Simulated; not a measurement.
What HF and r²SCAN cost for CH2BClFNa

CH2BClFNa has 7 atoms, and is taken here as neutral and with spin multiplicity 1. A run at the r²SCAN-D4/def2-SVP level (85 basis functions) finished in 6.0 s, on 1 thread of an AMD EPYC (Zen 3). Every run below took under ten seconds.

Neighbour distances include: Na–Cl 2.40 Å, C–Cl 1.78 Å, Na–F 1.89 Å, Na–C 2.50 Å. Single points, run with an electronic-structure code. Each run used 1 thread of an AMD EPYC (Zen 3).

Method     Basis                    Energy (hartree)  Wall time  Notes
r²SCAN-D4  def2-SVP (85 functions)  −786.08228        6.0 s      no search from other starts
HF         STO-3G (35 functions)    −775.50646        0.61 s

No cost ratio is given, since the runs differ in settings.

The r²SCAN-D4/def2-SVP run was launched with:
    dft run input.yaml --threads 1 --pin off --max-ram 2610MiB --events-out events.jsonl --progress --plain --runs-dir runs

Each time is the wall time of a single run on a host shared with other jobs, which makes it rough. The program was a development build of December 2026, and later builds may differ in speed. Unless noted, its times include a search for a lower state from other starts. Results belong to these settings; their convergence is not shown here.
